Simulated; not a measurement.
# SnPH3F at 3 levels of theory: results, times and hardware

SnPH3F (SMILES F[PH2][SnH]) has 6 atoms, and is taken here as neutral and with spin multiplicity 2. A run at the CCSD(T)/def2-SVP level (73 basis functions) took 36 s, on 1 thread of an AMD EPYC (Zen 3). Every run below took under a minute.

Neighbour distances: Sn–P 2.60 Å, P–F 1.62 Å, Sn–H 1.79 Å, P–H 1.42 Å. Single points, run with an electronic-structure code. Settings: unrestricted; core potential. Each one ran with 1 thread of an AMD EPYC (Zen 3).

| Method | Basis | Energy (hartree) | Correlation energy (hartree) | Wall time | Notes |
| --- | --- | --- | --- | --- | --- |
| MP2 | def2-TZVPP (165 functions) | −656.04295 | −0.71751 | 21 s | 10 frozen orbitals |
| CCSD(T) | def2-SVP (73 functions) | −655.50580 | −0.44823 | 36 s | 10 frozen orbitals |

No cost ratio is given, since the runs differ in settings.

Another geometry was used too. Neighbour distances: Sn–P 2.50 Å, P–F 1.66 Å, Sn–H 1.78 Å, P–H 1.39 Å. Single point, computed with an electronic-structure code. Settings: def2-SVP (73 functions); unrestricted; no search from other starts; core potential. r²SCAN-D4 took 8.4 s on 1 thread of an AMD EPYC (Zen 3). Result: energy −657.08838 hartree.

The CCSD(T)/def2-SVP run was launched with `dft run input.yaml --threads 1 --pin off --max-ram 2610MiB --events-out events.jsonl --progress --plain --runs-dir runs`.

Times are wall-clock times, each measured once on a host shared with other jobs, which makes it rough. The program was a development build of December 2026, and later builds may differ in speed. Unless noted, its times include a search for a lower state from other starts. The results hold for the settings shown, and need not be converged.
